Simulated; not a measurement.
# How long does MP2 take for C7H5NO5W?

C7H5NO5W has 19 atoms, and is taken here as neutral and with spin multiplicity 3, which need not be its ground state. A run at the MP2/def2-SVP level (239 basis functions) took 17 s, on 4 threads of an Arm Neoverse V2, building on an earlier run. Every run below took under a minute.

Neighbour distances include: W–C 2.00 to 2.26 Å, C–O 1.16 to 1.19 Å, C–N 1.39 Å, C–C 1.51 to 1.66 Å. Single points, run with an electronic-structure code. Settings: def2-SVP (239 functions); unrestricted; no search from other starts; core potential; started from an earlier run. Each one ran with 4 threads of an Arm Neoverse V2.

| Method | Energy (hartree) | Correlation energy (hartree) | Wall time | Notes |
| --- | --- | --- | --- | --- |
| PBE-D4 | −766.54734 | – | 9.0 s |  |
| r²SCAN-D4 | −766.90899 | – | 20 s |  |
| HF | −762.54461 | – | 11 s |  |
| BHLYP-D4 | −766.67347 | – | 15 s |  |
| PBE0-D4 | −766.44874 | – | 14 s |  |
| MP2 | −764.92821 | −2.38360 | 17 s | 13 frozen orbitals |

No ratio to PBE-D4 is drawn for the higher levels, because of a start from an earlier run.

The MP2 run was launched with `dft run in.yaml --threads 4 --pin off --events-out ev --progress --plain --max-ram 6963MiB`.

Each time is the wall time of a single run on a shared host, where other jobs can slow it. The times of the program are those of a development build of December 2026. The results hold for the settings shown, and need not be converged.
